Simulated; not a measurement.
# CH3F3SeTi: results and run times by method

CH3F3SeTi has 9 atoms, and is taken here as neutral and with spin multiplicity 3, which need not be its ground state. A run at the CCSD(T)/def2-SVP level (134 basis functions) finished in 4.4 min, on 2 threads of an Arm Neoverse V2. Every run below took under five minutes.

Neighbour distances: Ti–Se 3.26 Å, Ti–F 1.74 Å, Ti–C 2.04 Å, C–H 1.10 Å. Single points, run with an electronic-structure code. Settings: unrestricted. Each run used 2 threads of an Arm Neoverse V2.

| Method | Basis | Energy (hartree) | Correlation energy (hartree) | Wall time | Notes |
| --- | --- | --- | --- | --- | --- |
| MP2 | def2-TZVPP (278 functions) | −3588.10701 | −1.58090 | 2.1 min | 18 frozen orbitals |
| CCSD(T) | def2-SVP (134 functions) | −3586.94578 | −1.27105 | 4.4 min | 18 frozen orbitals |

No ratio is drawn from the two times, since the runs differ in settings.

The CCSD(T)/def2-SVP run was launched with `dft run input.yaml --threads 2 --pin off --max-ram 6090MiB --events-out events.jsonl --progress --plain --runs-dir runs`.

Times are wall-clock times, each measured once on a shared host, where other jobs can slow it. The times of the program are those of a development build of December 2026. Unless noted, its times include a search for a lower state from other starts. Results belong to these settings; their convergence is not shown here.
